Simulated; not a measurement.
# What r²SCAN and CCSD(T) cost for CHSbSe

CHSbSe (SMILES [CH]1=[Sb][Se]1) has 4 atoms, and is taken here as neutral and with spin multiplicity 1. A run at the CCSD(T)/def2-TZVPP level (143 basis functions) took 20 s, on 2 threads of an Arm Neoverse V2. Every run below took under a minute.

Neighbour distances: Sb–Se 2.75 Å, C–Sb 1.98 Å, C–Se 1.86 Å, C–H 1.08 Å. Single points, computed with an electronic-structure code. Settings: core potential. Each one ran with 2 threads of an Arm Neoverse V2.
- PBE0 (def2-TZVPD, 159 functions; also forces): 3.9 s; energy −2680.15007 hartree, HOMO–LUMO gap 2.69 eV, dipole 1.76 D
- CCSD(T) (def2-TZVPP, 143 functions; 14 frozen orbitals): 20 s; energy −2678.30251 hartree, correlation energy −0.80851 hartree

No cost ratio is given, since the runs differ in settings.

Another geometry was used too. Neighbour distances: Sb–Se 2.77 Å, C–Sb 1.99 Å, C–Se 1.84 Å, C–H 1.07 Å. Single point, computed with an electronic-structure code. Settings: def2-SVP (77 functions); no search from other starts; core potential. r²SCAN-D4 took 0.98 s on 2 threads of an Arm Neoverse V2. Result: energy −2680.19545 hartree.

The CCSD(T)/def2-TZVPP run was launched with `dft run input.yaml --threads 2 --pin off --max-ram 4350MiB --events-out events.jsonl --progress --plain --runs-dir runs`.

Each time is the wall time of a single run on a host shared with other jobs, which makes it rough. The times of the program are those of a development build of December 2026. Unless noted, its times include a search for a lower state from other starts. Results belong to these settings; their convergence is not shown here.
